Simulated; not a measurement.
# Timings for C2H7AlO2: MP2 and CCSD(T)

C2H7AlO2 (SMILES [CH3][Al]([OH])[CH2]O) has 12 atoms, and is taken here as neutral and with spin multiplicity 1. A run at the CCSD(T)/def2-SVP level (109 basis functions) needed 5.4 s, on 2 threads of an Intel Xeon 6975P-C (Granite Rapids). Every run below took under ten seconds.

Neighbour distances include: Al–O 1.71 Å, Al–C 1.94 to 1.98 Å, C–O 1.43 Å, O–H 0.96 to 0.97 Å. Single points, computed with an electronic-structure code. Each run used 2 threads of an Intel Xeon 6975P-C (Granite Rapids).

| Method | Basis | Energy (hartree) | Correlation energy (hartree) | Wall time | Notes |
| --- | --- | --- | --- | --- | --- |
| MP2 | def2-TZVPP (264 functions) | −472.52741 | −0.91521 | 3.9 s | 9 frozen orbitals |
| CCSD(T) | def2-SVP (109 functions) | −472.03411 | −0.78847 | 5.4 s | 9 frozen orbitals |

No ratio is drawn from the two times, since the runs differ in settings.

The CCSD(T)/def2-SVP run was launched with `dft run input.yaml --threads 2 --pin off --max-ram 5220MiB --events-out events.jsonl --progress --plain --runs-dir runs`.

Times are wall-clock times, each measured once on a shared host, where other jobs can slow it. The times of the program are those of a development build of December 2026. Unless noted, its times include a search for a lower state from other starts. Results belong to these settings; their convergence is not shown here.
